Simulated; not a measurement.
# BNH3Br: results and run times by method

BNH3Br (SMILES NBBr) has 6 atoms, and is taken here as neutral and with spin multiplicity 3, which need not be its ground state. A run at the CCSD(T)/cc-pVDZ level (70 basis functions) finished in 47 s, on 1 thread of an Arm Neoverse V1. Every run below took under five minutes.

Neighbour distances: B–Br 1.93 Å, B–N 1.38 Å, N–H 1.01 Å, B–H 1.19 Å. Single points, run with an electronic-structure code. Settings: cc-pVDZ (70 functions); unrestricted. Each one ran with 1 thread of an Arm Neoverse V1.

| Method | Energy (hartree) | Correlation energy (hartree) | Wall time | Notes |
| --- | --- | --- | --- | --- |
| BLYP | −2655.38918 | – | 15 s |  |
| PBE | −2654.90609 | – | 18 s |  |
| r²SCAN | −2655.34126 | – | 26 s |  |
| HF | −2653.14468 | – | 8.7 s |  |
| B3LYP | −2655.43066 | – | 16 s |  |
| HSE06 | −2655.00187 | – | 19 s |  |
| ωB97M-V | −2655.19915 | – | 2.0 min |  |
| PBE-QIDH | −2654.59289 | – | 16 s | 11 frozen orbitals |
| MP2 | −2653.49364 | −0.34896 | 9.3 s | 11 frozen orbitals |
| RPA@PBE0 | −2653.68115 | −0.57085 | 28 s | 11 frozen orbitals |
| CCSD(T) | −2653.54581 | −0.40114 | 47 s | 11 frozen orbitals |

No ratio to PBE is drawn for the higher levels, because of different settings or searches for a lower state. MP2 gives 87 % of the correlation energy of CCSD(T). The T1 diagnostic reaches 0.045, so coupled cluster is less dependable here than usual.

The CCSD(T) run was launched with `dft run input.yaml --threads 1 --pin off --max-ram 2610MiB --events-out events.jsonl --progress --plain --runs-dir runs`.

Times are wall-clock times, each measured once on a host shared with other jobs, which makes it rough. The times of the program are those of a development build of December 2026. Unless noted, its times include a search for a lower state from other starts. Results belong to these settings; their convergence is not shown here.
